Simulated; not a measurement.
CH4ClNSi at 11 levels of theory: results, times and hardware

CH4ClNSi (SMILES [SiH3]N=CCl) has 8 atoms, and is taken here as neutral and with spin multiplicity 1. A run at the CCSD(T)/def2-TZVPP level (202 basis functions) took 52 s, on 2 threads of an Arm Neoverse V2.

Neighbour distances include: C–Cl 1.75 Å, Si–N 1.74 Å, C–N 1.24 Å, Si–H 1.48 to 1.49 Å. Single points, run with an electronic-structure code. Each run used 2 threads of an Arm Neoverse V2.

Method      Basis                       Energy (hartree)  Correlation energy (hartree)  HOMO–LUMO gap (eV)  Dipole (D)  Wall time  Notes
LDA         def2-TZVPP (202 functions)  −841.53847        –                             4.27                –           1.1 s
revPBE-D4   def2-TZVPP (202 functions)  −844.85930        –                             4.42                –           1.8 s
B97M-V      def2-TZVPP (202 functions)  −844.80873        –                             5.11                –           9.0 s
r²SCAN-D4   def2-TZVPP (202 functions)  −844.90071        –                             4.86                1.79        4.6 s      also forces
HSE06-D4    def2-TZVPP (202 functions)  −844.60832        –                             6.03                –           3.0 s
PBE0-D4     def2-TZVPP (202 functions)  −844.62800        –                             6.82                –           2.7 s
r²SCANh-D4  def2-TZVPP (202 functions)  −844.89151        –                             5.77                –           4.7 s
B2PLYP      def2-TZVPP (202 functions)  −844.68330        –                             –                   –           4.6 s      12 frozen orbitals
MP2         def2-QZVPP (374 functions)  −843.88748        −0.72448                      –                   –           16 s       12 frozen orbitals
RPA@PBE     def2-TZVPP (202 functions)  −844.21258        −1.13028                      –                   –           4.0 s      12 frozen orbitals
CCSD(T)     def2-TZVPP (202 functions)  −843.88203        −0.74538                      –                   –           52 s       12 frozen orbitals

At the same numerical settings on the same kind of machine, B2PLYP/def2-TZVPP took about 4.1 times as long as LDA/def2-TZVPP, RPA@PBE/def2-TZVPP about 3.6 times and CCSD(T)/def2-TZVPP about 47 times. No ratio to LDA/def2-TZVPP is drawn for r²SCAN-D4/def2-TZVPP or MP2/def2-QZVPP, since the runs differ in settings.

The CCSD(T)/def2-TZVPP run was launched with:
    dft run in.yaml --threads 2 --pin off --events-out ev --progress --plain --max-ram 4352MiB

Times are wall-clock times, each measured once on a shared host, where other jobs can slow it. The program was a development build of December 2026, and later builds may differ in speed. Unless noted, its times include a search for a lower state from other starts. The results hold for the settings shown, and need not be converged.
